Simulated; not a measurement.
# How long does r²SCAN take for CH10NSi2?

CH10NSi2 (SMILES [SiH3]C[NH2+][SiH3]) has 14 atoms, and is taken here with a charge of +1 and with spin multiplicity 1. A run at the r²SCAN-D4/def2-SVP level (114 basis functions) needed 1.4 s, on 2 threads of an Intel Xeon Platinum 8488C (Sapphire Rapids). Every run below took under ten seconds.

Neighbour distances include: Si–N 1.90 Å, Si–C 1.94 Å, C–N 1.49 Å, Si–H 1.45 to 1.46 Å. Single points, run with an electronic-structure code. Each run used 2 threads of an Intel Xeon Platinum 8488C (Sapphire Rapids).

| Method | Basis | Energy (hartree) | Wall time | Notes |
| --- | --- | --- | --- | --- |
| r²SCAN-D4 | def2-SVP (114 functions) | −677.23646 | 1.4 s | no search from other starts |
| HF | STO-3G (38 functions) | −668.07042 | 0.16 s |  |

No ratio is drawn from the two times, since the runs differ in settings.

The r²SCAN-D4/def2-SVP run was launched with `dft run input.yaml --threads 2 --pin off --max-ram 4350MiB --events-out events.jsonl --progress --plain --runs-dir runs`.

Times are wall-clock times, each measured once on a host shared with other jobs, which makes it rough. The times of the program are those of a development build of December 2026. Unless noted, its times include a search for a lower state from other starts. The results hold for the settings shown, and need not be converged.
